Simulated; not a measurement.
# Timings for GaNH2: PBE, CCSDTQ and more

GaNH2 has 4 atoms, and is taken here with a charge of +1 and with spin multiplicity 4, which need not be its ground state. A run at the CCSDTQ/cc-pVDZ level (51 basis functions) finished in 35 s, on one NVIDIA H100 GPU and 2 threads of an AMD EPYC 7R13 (Zen 3). Every run below took under a minute.

Neighbour distances: Ga–N 1.92 Å, Ga–H 1.56 Å. Single points, computed with an electronic-structure code.

| Method | Basis | Energy (hartree) | Correlation energy (hartree) | Wall time | Hardware | Notes |
| --- | --- | --- | --- | --- | --- | --- |
| PBE | cc-pVDZ (51 functions) | −1979.90426 | – | 3.3 s | 1 thread, AMD EPYC 7R13 (Zen 3) | unrestricted |
| B97M-V | cc-pVDZ (51 functions) | −1979.89282 | – | 6.5 s | 1 thread, AMD EPYC 7R13 (Zen 3) | unrestricted |
| r²SCAN | cc-pVDZ (51 functions) | −1980.23149 | – | 6.0 s | 1 thread, AMD EPYC 7R13 (Zen 3) | unrestricted; also forces |
| HF | cc-pVDZ (51 functions) | −1978.43823 | – | 0.78 s | 1 thread, AMD EPYC 7R13 (Zen 3) | unrestricted |
| B3LYP | cc-pVDZ (51 functions) | −1980.31931 | – | 1.7 s | 1 thread, AMD EPYC 7R13 (Zen 3) | unrestricted |
| PBE0 | cc-pVDZ (51 functions) | −1979.95201 | – | 2.0 s | 1 thread, AMD EPYC 7R13 (Zen 3) | unrestricted; also forces |
| ωB97M-V | cc-pVDZ (51 functions) | −1980.14116 | – | 6.5 s | 1 thread, AMD EPYC 7R13 (Zen 3) | unrestricted; also forces |
| B2PLYP | cc-pVDZ (51 functions) | −1979.80151 | – | 2.5 s | 1 thread, AMD EPYC 7R13 (Zen 3) | 15 frozen orbitals; unrestricted |
| RPA@PBE | cc-pVDZ (51 functions) | −1978.68763 | −0.30238 | 4.4 s | 1 thread, AMD EPYC 7R13 (Zen 3) | 15 frozen orbitals; unrestricted |
| CCSD(T) | cc-pVDZ (51 functions) | −1978.60096 | −0.16272 | 3.9 s | 1 thread, AMD EPYC 7R13 (Zen 3) | 15 frozen orbitals; unrestricted; also forces |
| CCSD(T) | cc-pVTZ (101 functions) | −1978.72249 | −0.19777 | 13 s | 1 × NVIDIA H100 + 2 threads, AMD EPYC 7R13 (Zen 3) | 15 frozen orbitals; unrestricted; also forces |
| CCSDT(Q) | cc-pVDZ (51 functions) | −1978.60190 | −0.16366 | 11 s | 1 thread, AMD EPYC 7R13 (Zen 3) | 15 frozen orbitals; unrestricted |
| CCSDTQ | cc-pVDZ (51 functions) | −1978.60179 | −0.16754 | 35 s | 1 × NVIDIA H100 + 2 threads, AMD EPYC 7R13 (Zen 3) | 15 frozen orbitals; restricted open-shell |

No ratio to PBE/cc-pVDZ is drawn for the higher levels, because of different hardware or settings or searches for a lower state. CCSDT(Q)/cc-pVDZ lies 0.94 millihartree below CCSD(T)/cc-pVDZ.

The CCSDTQ/cc-pVDZ run was launched with `dft run in.yaml --threads 2 --pin off --events-out ev --progress --plain --max-ram 24576MiB --backend cuda --devices 0, --max-vram 18GiB`.

Each time is the wall time of a single run on a shared host, where other jobs can slow it. Other jobs may have used the GPU too. The program was a development build of December 2026, and later builds may differ in speed. Unless noted, its times include a search for a lower state from other starts. The results hold for the settings shown, and need not be converged.
